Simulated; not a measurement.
# Timings for CH6AlSi: PBE, CCSD(T) and more

CH6AlSi has 9 atoms, and is taken here with a charge of −1 and with spin multiplicity 1. A run at the CCSD(T)/def2-TZVPPD level (235 basis functions) needed 96 s, on 2 threads of an Arm Neoverse V1. Every run below took under five minutes.

Neighbour distances include: Al–Si 2.31 Å, Si–C 1.85 Å, Al–C 1.83 Å, Si–H 1.52 Å. No bond of normal length joins CH4AlSi and H2, which come within 3.15 Å. Single points, computed with an electronic-structure code. Settings: def2-TZVPPD (235 functions). Each run used 2 threads of an Arm Neoverse V1.

| Method | Energy (hartree) | Correlation energy (hartree) | HOMO–LUMO gap (eV) | Wall time | Notes |
| --- | --- | --- | --- | --- | --- |
| PBE-D4 | −573.25467 | – | – | 3.9 s |  |
| r²SCAN-D4 | −573.51709 | – | – | 8.0 s |  |
| B3LYP-D4 | −573.65876 | – | – | 5.5 s |  |
| PBE0-D4 | −573.30839 | – | 4.22 | 5.5 s |  |
| ωB97M-V | −573.51505 | – | – | 18 s |  |
| CCSD(T) | −572.61942 | −0.49155 | – | 96 s | 11 frozen orbitals |

On like hardware and at like settings, r²SCAN-D4 took about 2.0 times as long as PBE-D4, ωB97M-V about 4.6 times and CCSD(T) about 24 times.

The CCSD(T) run was launched with `dft run in.yaml --threads 2 --pin off --events-out ev --progress --plain --max-ram 4352MiB`.

Times are wall-clock times, each measured once on a host shared with other jobs, which makes it rough. The times of the program are those of a development build of December 2026. Unless noted, its times include a search for a lower state from other starts. Results belong to these settings; their convergence is not shown here.
